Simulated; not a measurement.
# Timings for Mg6O6: PBE, MP2 and more

Mg6O6 has 12 atoms, and is taken here with a charge of +1 and with spin multiplicity 4, which need not be its ground state. A run at the MP2/def2-SVP level (192 basis functions) finished in 5.5 s, on 4 threads of an AMD EPYC 9R45 (Zen 5), building on an earlier run.

Neighbour distances: Mg–Mg 2.74 to 3.03 Å, Mg–O 1.88 to 2.19 Å, O–O 1.59 Å. Single points, computed with an electronic-structure code. Settings: unrestricted; no search from other starts. Each run used 4 threads of an AMD EPYC 9R45 (Zen 5).

| Method | Basis | Energy (hartree) | Correlation energy (hartree) | Wall time | Notes |
| --- | --- | --- | --- | --- | --- |
| LDA | def2-TZVP (378 functions) | −1643.32502 | – | 4.5 s | started from an earlier run |
| PBE-D4 | def2-TZVP (378 functions) | −1650.96851 | – | 7.5 s | started from an earlier run |
| r²SCAN-D4 | def2-TZVP (378 functions) | −1651.81310 | – | 16 s | started from an earlier run |
| HF | 6-31G (132 functions) | −1646.71472 | – | 2.9 s |  |
| B3LYP-D4 | 6-31G (132 functions) | −1651.90440 | – | 6.5 s |  |
| PBE0-D4 | def2-TZVP (378 functions) | −1651.03512 | – | 17 s | started from an earlier run |
| MP2 | def2-SVP (192 functions) | −1647.46630 | −1.23811 | 5.5 s | 12 frozen orbitals; started from an earlier run |

On like hardware and at like settings, B3LYP-D4/6-31G took about 2.2 times as long as HF/6-31G. No ratio to HF/6-31G is drawn for PBE0-D4/def2-TZVP or MP2/def2-SVP, since the runs differ in settings. ⟨S²⟩ of the unrestricted determinant reaches 4.04, against 3.75 for a pure spin state.

The MP2/def2-SVP run was launched with `dft run in.yaml --threads 4 --pin off --events-out ev --progress --plain --max-ram 6963MiB`.

Each time is the wall time of a single run on a shared host, where other jobs can slow it. The program was a development build of December 2026, and later builds may differ in speed. The results hold for the settings shown, and need not be converged.
